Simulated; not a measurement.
# Si48C47O: results and run times by method

The system is a supercell of composition Si48C47O with a charge of +3 per cell. A run at the HSE06 level (96 atoms, 1×1×1 shifted k mesh) finished in 31 s, on one NVIDIA GB200 GPU and 8 threads of an Arm Neoverse V2. Every run below took under a minute.

Cell: 96 atoms, edges of 9.234, 10.663 and 10.076 Å, angles of 90°, 10.33 Å³ per atom. Single point with forces, populations and analysis of states, run with an electronic-structure code. Settings: plane waves to 420 eV with PAW; a 1×1×1 shifted k mesh; spin-polarised; symmetry off. HSE06 took 31 s on one NVIDIA GB200 GPU and 8 threads of an Arm Neoverse V2. Result: gap 0.34 eV, largest force 0.058 eV/Å, net moment 1.00 μB.

At one k point in this cell, the results of HSE06 may be off.

Starting cell: 96 atoms, edges of 9.234, 10.663 and 10.076 Å, angles of 90°, 10.33 Å³ per atom. Its atoms' positions may differ from those above. Relaxation of the atoms, run with an electronic-structure code. Further output: populations. Settings: plane waves to 420 eV with PAW; a 1×1×1 shifted k mesh; spin-polarised; symmetry off. PBEsol took 5.1 s on one NVIDIA GB200 GPU and 8 threads of an Arm Neoverse V2. Result: gap 0.05 eV, net moment 0.85 μB.

The HSE06 run was launched with `dft run in.yaml --threads 8 --pin off --max-ram 118750MiB --runs-dir r --events-out ev --progress --plain --backend cuda --devices 0, --max-vram 170GiB`.

Times are wall-clock times, each measured once on a host shared with other jobs, which makes it rough. Other jobs may have used the GPU too. The times of the program are those of a development build of December 2026. With spin, its times can include a search for a lower state. Gaps lie between the cell's highest filled and lowest empty level on the k mesh. Results belong to these settings; their convergence is not shown here.
